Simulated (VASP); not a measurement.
# Ga2AsP: results and run times by method

The system is a crystal of composition Ga2AsP. A run at the HSE06 level (4 atoms, 4×4×2 k mesh) needed 31 min in VASP, with 1 MPI rank on an Intel Xeon Platinum 8259CL (Cascade Lake).

Cell: 4 atoms, space group P4/mmm, edges of 3.671, 3.671 and 5.312 Å, angles of 90°, 17.89 Å³ per atom. Single points with forces, stress and fields on a grid, computed with VASP 6.6.1. Settings: no spin polarisation.
- PBE (plane waves to 520 eV with PAW (As, Ga_d, P); 6×6×4 mesh): 44 s with 1 MPI rank on an Intel Xeon Platinum 8259CL (Cascade Lake); no gap, pressure 2.5 GPa
- r²SCAN (plane waves to 550 eV with PAW (As, Ga_d, P); 6×6×4 mesh): 1.7 min with 1 MPI rank on an Intel Xeon; no gap, pressure 0.0 GPa
- HSE06 (plane waves to 520 eV with PAW (As, Ga_d, P); 4×4×2 mesh): 31 min with 1 MPI rank on an Intel Xeon Platinum 8259CL (Cascade Lake); no gap, pressure 0.0 GPa

No ratio to PBE is drawn for r²SCAN or HSE06, since the runs differ in hardware or settings. The times of r²SCAN and HSE06 include a first step with PBE, which took 23 s and 20 s.

Starting cell: 4 atoms, space group P4/mmm, edges of 3.734, 3.734 and 5.270 Å, angles of 90°, 18.37 Å³ per atom. Relaxation of cell and atoms, computed with VASP 6.6.1. Settings: plane waves to 550 eV with PAW (As, Ga_d, P); a 6×6×4 k mesh; no spin polarisation. r²SCAN took 17 min with 1 MPI rank on an Intel Xeon. Result: relaxed volume 17.88 Å³/atom, no gap.

The time of r²SCAN includes a first relaxation with PBE, which took 3.3 min.

Each step of the HSE06 run was launched with `mpirun -np 1 vasp_std > vasp.out`.

Times are wall-clock times, each measured once on a shared host, where other jobs can slow it. The 4×4×2 mesh is coarse, and a denser one would cost more. The results hold for the settings shown, and need not be converged.
